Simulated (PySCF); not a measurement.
# C4H8F2O2: results and run times by method

C4H8F2O2 (SMILES COC(OC)C(F)F) has 16 atoms, and is taken here as neutral and with spin multiplicity 1. An NMR calculation at the PBE0/pcSseg-1 level (176 basis functions) took 24 s in PySCF, on 1 thread of an Arm Neoverse V2.

Neighbour distances: C–F 1.34 to 1.36 Å, C–O 1.37 to 1.40 Å, C–C 1.53 Å, C–H 1.10 to 1.12 Å. NMR calculations, run with PySCF 2.14.0 (with in-house routines). Settings: pcSseg-1 (176 functions); density fitting. Hardware for each run: 1 thread of an Arm Neoverse V2.

| Method | Mean C shielding (ppm) | Mean H shielding (ppm) | HOMO–LUMO gap (eV) | Wall time | Notes |
| --- | --- | --- | --- | --- | --- |
| B97-2 | 100.5 | 27.65 | 8.97 | 23 s |  |
| PBE0 | 100.5 | 27.35 | 9.47 | 24 s | continuum solvent, methanol |

No cost ratio is given, since the runs differ in settings.

Times are wall-clock times, each measured once on a host shared with other jobs, which makes it rough. Results belong to these settings; their convergence is not shown here.
